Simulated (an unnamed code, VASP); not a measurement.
# How long does r²SCAN take for BiSe2?

The system is a crystal of composition BiSe2. A relaxation of cell and atoms at the r²SCAN+rVV10 level (6 atoms, 6×6×6 k mesh) took 3.6 min in the unnamed code, on 2 threads of an Intel Xeon at 2.7 GHz.

Starting cell: 6 atoms, space group I-42d, edges of 5.772 Å, angles of 110.1°, 110.1° and 108.3°, 24.67 Å³ per atom. Relaxation of cell and atoms, computed with the unnamed code. Further output: fields on a grid. Settings: plane waves to 500 eV with PAW; a 6×6×6 k mesh; no spin polarisation. r²SCAN+rVV10 took 3.6 min on 2 threads of an Intel Xeon at 2.7 GHz. Result: relaxed volume 26.09 Å³/atom, no gap.

The cell is the same as at the start above. Single point with forces and stress, run with VASP 6.6.1. Settings: plane waves to 520 eV with PAW (Bi_d, Se); a 6×6×6 k mesh; no spin polarisation; PBEsol. Result: no gap, pressure 0.1 GPa, largest force 0.008 eV/Å.

The r²SCAN+rVV10 run was launched with `dft run input.yaml --threads 2 --pin off --max-ram 2211MiB --backend cpu --events-out ev --progress --plain --runs-dir out`.

Times are wall-clock times, each measured once on a host shared with other jobs, which makes it rough. The times of the unnamed code are those of a development build of December 2026. Results belong to these settings; their convergence is not shown here.
